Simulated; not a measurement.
# C2B7: results and run times by method

C2B7 has 9 atoms, and is taken here with a charge of −1 and with spin multiplicity 1. A run at the CCSD(T)/def2-SVPD level (180 basis functions) finished in 44 s, on 4 threads of an Arm Neoverse V2, building on an earlier run. Every run below took under a minute.

Neighbour distances: B–C 1.39 to 1.80 Å, B–B 1.55 to 1.63 Å. Single points, run with an electronic-structure code. Settings: no search from other starts; started from an earlier run. Hardware for each run: 4 threads of an Arm Neoverse V2.

| Method | Basis | Energy (hartree) | Correlation energy (hartree) | HOMO–LUMO gap (eV) | Wall time | Notes |
| --- | --- | --- | --- | --- | --- | --- |
| PBE-D4 | def2-TZVPD (333 functions) | −249.70291 | – | 2.03 | 5.0 s | also forces |
| r²SCAN-D4 | def2-TZVPD (333 functions) | −249.90124 | – | 2.27 | 7.5 s |  |
| HF | def2-TZVPD (333 functions) | −248.30403 | – | 6.52 | 4.3 s |  |
| HSE06-D4 | def2-TZVPD (333 functions) | −249.70421 | – | 2.72 | 7.0 s |  |
| PBE0-D4 | def2-TZVPD (333 functions) | −249.72013 | – | 3.45 | 6.0 s |  |
| PBE-QIDH | def2-TZVPD (333 functions) | −249.65010 | – | – | 13 s | 9 frozen orbitals |
| MP2 | def2-TZVPD (333 functions) | −249.31596 | −1.01192 | – | 10 s | 9 frozen orbitals |
| CCSD(T) | def2-SVPD (180 functions) | −249.00080 | −0.95399 | – | 44 s | 9 frozen orbitals |

No ratio to PBE-D4/def2-TZVPD is drawn for the higher levels, since the runs differ in settings.

The CCSD(T)/def2-SVPD run was launched with `dft run in.yaml --threads 4 --pin off --events-out ev --progress --plain --max-ram 4787MiB`.

Times are wall-clock times, each measured once on a shared host, where other jobs can slow it. The program was a development build of December 2026, and later builds may differ in speed. The results hold for the settings shown, and need not be converged.
